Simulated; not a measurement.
# What LDA and CCSD(T) cost for CH5MoNO2S

CH5MoNO2S (SMILES C[O][Mo]([NH2])(=[O])=[S]) has 11 atoms, and is taken here as neutral and with spin multiplicity 1. A run at the CCSD(T)/def2-SVP level (130 basis functions) needed 9.0 s, on 4 threads of an Intel Xeon 6975P-C (Granite Rapids).

Neighbour distances include: Mo–S 2.12 Å, Mo–O 1.67 to 1.85 Å, Mo–N 1.92 Å, C–O 1.41 Å. Single points, computed with an electronic-structure code. Settings: core potential. Each one ran with 4 threads of an Intel Xeon 6975P-C (Granite Rapids).

| Method | Basis | Energy (hartree) | Correlation energy (hartree) | HOMO–LUMO gap (eV) | Dipole (D) | Wall time | Notes |
| --- | --- | --- | --- | --- | --- | --- | --- |
| LDA | def2-TZVPP (292 functions) | −709.64873 | – | 2.96 | – | 1.5 s |  |
| revPBE-D4 | def2-TZVPP (292 functions) | −712.95865 | – | 2.97 | – | 2.2 s |  |
| B97M-V | def2-TZVPP (292 functions) | −712.85314 | – | 3.38 | – | 8.5 s |  |
| r²SCAN-D4 | def2-TZVPP (292 functions) | −712.90152 | – | 3.27 | 4.09 | 4.8 s | also forces |
| HSE06-D4 | def2-TZVPP (292 functions) | −712.55573 | – | 4.10 | – | 3.8 s |  |
| PBE0-D4 | def2-TZVPP (292 functions) | −712.57524 | – | 4.88 | – | 3.5 s |  |
| ωB97X-V | def2-TZVPP (292 functions) | −712.79118 | – | 9.18 | – | 7.0 s |  |
| PBE-QIDH | def2-TZVPP (292 functions) | −712.38903 | – | – | – | 7.0 s | 9 frozen orbitals |
| MP2 | def2-TZVPP (292 functions) | −711.86857 | −1.66902 | – | – | 6.5 s | 9 frozen orbitals |
| RPA@PBE | def2-TZVPP (292 functions) | −712.52954 | −2.42721 | – | – | 6.5 s | 9 frozen orbitals |
| CCSD(T) | def2-SVP (130 functions) | −711.03665 | −1.30909 | – | – | 9.0 s | 9 frozen orbitals |

At the same numerical settings on the same kind of machine, PBE-QIDH/def2-TZVPP took about 4.7 times as long as LDA/def2-TZVPP, MP2/def2-TZVPP about 4.3 times and RPA@PBE/def2-TZVPP about 4.3 times. No ratio to LDA/def2-TZVPP is drawn for r²SCAN-D4/def2-TZVPP or CCSD(T)/def2-SVP, since the runs differ in settings.

The CCSD(T)/def2-SVP run was launched with `dft run in.yaml --threads 4 --pin off --events-out ev --progress --plain --max-ram 11315MiB`.

Times are wall-clock times, each measured once on a shared host, where other jobs can slow it. The program was a development build of December 2026, and later builds may differ in speed. Unless noted, its times include a search for a lower state from other starts. The results hold for the settings shown, and need not be converged.
